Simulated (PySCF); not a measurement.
The cost of calculations on C3H5BCl2F2

C3H5BCl2F2 (SMILES FB(F)CCC(Cl)Cl) has 13 atoms, and is taken here as neutral and with spin multiplicity 1. An NMR calculation at the PBE0/pcSseg-1 level (175 basis functions) finished in 55 s in PySCF, on 1 thread of an Intel Xeon at 2.5 GHz. Every run below took under five minutes.

Neighbour distances include: C–Cl 1.78 Å, B–F 1.32 Å, C–C 1.51 to 1.52 Å, B–C 1.56 Å. NMR calculations, run with PySCF 2.14.0 (with in-house routines). Settings: pcSseg-1 (175 functions); density fitting. Hardware for each run: 1 thread of an Intel Xeon at 2.5 GHz.

Method  Mean C shielding (ppm)  Mean H shielding (ppm)  HOMO–LUMO gap (eV)  Wall time  Notes
KT2     137.5                   28.50                   6.23                86 s
PBE0    140.4                   28.54                   8.84                55 s       continuum solvent, methanol

No cost ratio is given, since the runs differ in settings.

Each time is the wall time of a single run on a host shared with other jobs, which makes it rough. Results belong to these settings; their convergence is not shown here.
